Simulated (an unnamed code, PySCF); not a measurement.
# The cost of calculations on C4H9BN2S

C4H9BN2S (SMILES N[BH-]([NH3+])c1cccs1) has 17 atoms, and is taken here as neutral and with spin multiplicity 1. A run at the CCSD(T)/def2-SVP level (161 basis functions) finished in 53 s in the unnamed code, on 4 threads of an Arm Neoverse V1.

Neighbour distances include: C–S 1.73 to 1.75 Å, C–C 1.38 to 1.43 Å, B–N 1.49 to 1.71 Å, B–C 1.61 Å. Single points, computed with the unnamed code. Hardware for each run: 4 threads of an Arm Neoverse V1.

| Method | Basis | Energy (hartree) | Correlation energy (hartree) | Wall time | Notes |
| --- | --- | --- | --- | --- | --- |
| MP2 | def2-TZVPP (385 functions) | −689.35242 | −1.37718 | 14 s | 12 frozen orbitals |
| CCSD(T) | def2-SVP (161 functions) | −688.72934 | −1.21986 | 53 s | 12 frozen orbitals |

No cost ratio is given, since the runs differ in settings.

Another geometry was used too. Neighbour distances include: C–S 1.72 to 1.75 Å, B–N 1.49 to 1.69 Å, C–C 1.35 to 1.42 Å, B–C 1.60 Å. NMR calculation with field gradients, run with PySCF 2.14.0 (with in-house routines). Settings: pcSseg-1 (188 functions); density fitting; PBE0. Result: mean C shielding 46.1 ppm, mean H shielding 27.86 ppm, HOMO–LUMO gap 6.01 eV.

Another geometry was used too. Neighbour distances include: C–S 1.72 to 1.75 Å, C–C 1.35 to 1.42 Å, B–N 1.48 to 1.71 Å, B–C 1.60 Å. Single point, computed with the unnamed code. Settings: def2-SVP (161 functions); no search from other starts. r²SCAN-D4 took 2.4 s on 4 threads of an Arm Neoverse V1. Result: energy −689.89514 hartree.

The CCSD(T)/def2-SVP run was launched with `dft run input.yaml --threads 4 --pin off --max-ram 7830MiB --events-out events.jsonl --progress --plain --runs-dir runs`.

Times are wall-clock times, each measured once on a shared host, where other jobs can slow it. The times of the unnamed code are those of a development build of December 2026. Unless noted, its times include a search for a lower state from other starts. Results belong to these settings; their convergence is not shown here.
